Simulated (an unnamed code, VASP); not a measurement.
LiMo32Te64 at 3 levels of theory: results, times and hardware

The system is a supercell of composition LiMo32Te64 with a charge of +1 per cell. A run at the HSE06 level (97 atoms, 1×1×1 shifted k mesh) needed 92 s in the unnamed code, on one NVIDIA H100 GPU and 4 threads of an AMD EPYC 7R13 (Zen 3).

Cell: 97 atoms, edges of 13.892, 13.892 and 13.773 Å, angles of 90°, 90° and 120°, 23.73 Å³ per atom. Single points with forces, run with the unnamed code. Settings: a 1×1×1 shifted k mesh; no spin polarisation. Hardware for each run: one NVIDIA H100 GPU and 4 threads of an AMD EPYC 7R13 (Zen 3).

Method  Basis                         Gap (eV)  Largest force (eV/Å)  Wall time
r²SCAN  PAW (an earlier set), 500 eV  0.96      0.304                 7.3 s
HSE06   PAW (an earlier set), 420 eV  1.27      0.547                 92 s

No cost ratio is given, since the runs differ in settings.

Cell: 97 atoms, edges of 13.892, 13.892 and 13.773 Å, angles of 90°, 90° and 120°, 23.73 Å³ per atom. Its atoms' positions may differ from those above. Single point with forces, stress and fields on a grid, run with VASP 6.6.1. Settings: plane waves to 520 eV with PAW (Li_sv, Mo_sv, Te); a 1×1×1 shifted k mesh; no spin polarisation. PBE result: largest force 0.022 eV/Å.

Each time is the wall time of a single run on a shared host, where other jobs can slow it. Other jobs may have used the GPU too. The times of the unnamed code are those of a development build of December 2026. Gaps lie between the cell's highest filled and lowest empty level on the k mesh. Results belong to these settings; their convergence is not shown here.
